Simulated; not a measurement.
# Cu8In5Ga3S16 at 2 levels of theory: results, times and hardware

The system is a periodic cell of composition Cu8In5Ga3S16. A run at the HSE06 level (64 atoms, 1×1×1 k mesh) finished in 39 s, on one NVIDIA GB300 GPU and 8 threads of an Arm Neoverse V2.

Cell: 64 atoms, space group P1, edges of 10.803, 10.804 and 10.853 Å, angles of 90°, 19.79 Å³ per atom. Single point with forces, populations and analysis of states, run with an electronic-structure code. Settings: plane waves to 420 eV with PAW; a 1×1×1 k mesh; no spin polarisation. HSE06 took 39 s on one NVIDIA GB300 GPU and 8 threads of an Arm Neoverse V2. Result: gap 1.53 eV, largest force 0.692 eV/Å.

The forces show that the atoms are well away from equilibrium.

Starting cell: 64 atoms, space group P1, edges of 10.812, 10.812 and 10.830 Å, angles of 90°, 19.78 Å³ per atom. Relaxation of the atoms and part of the cell, computed with an electronic-structure code. Further output: populations. Settings: plane waves to 420 eV with PAW; a 1×1×1 shifted k mesh; no spin polarisation; symmetry off. PBEsol took 14 s on one NVIDIA GB300 GPU and 8 threads of an Arm Neoverse V2. Result: relaxed volume 19.79 Å³/atom, gap 1.24 eV.

The HSE06 run was launched with `dft run in.yaml --threads 8 --pin off --max-ram 118750MiB --runs-dir r --events-out ev --progress --plain --backend cuda --devices 0,`.

Each time is the wall time of a single run on a shared host, where other jobs can slow it. Other jobs may have used the GPU too. The times of the program are those of a development build of December 2026. Gaps are read on the k mesh, which can miss the band edges. The results hold for the settings shown, and need not be converged.
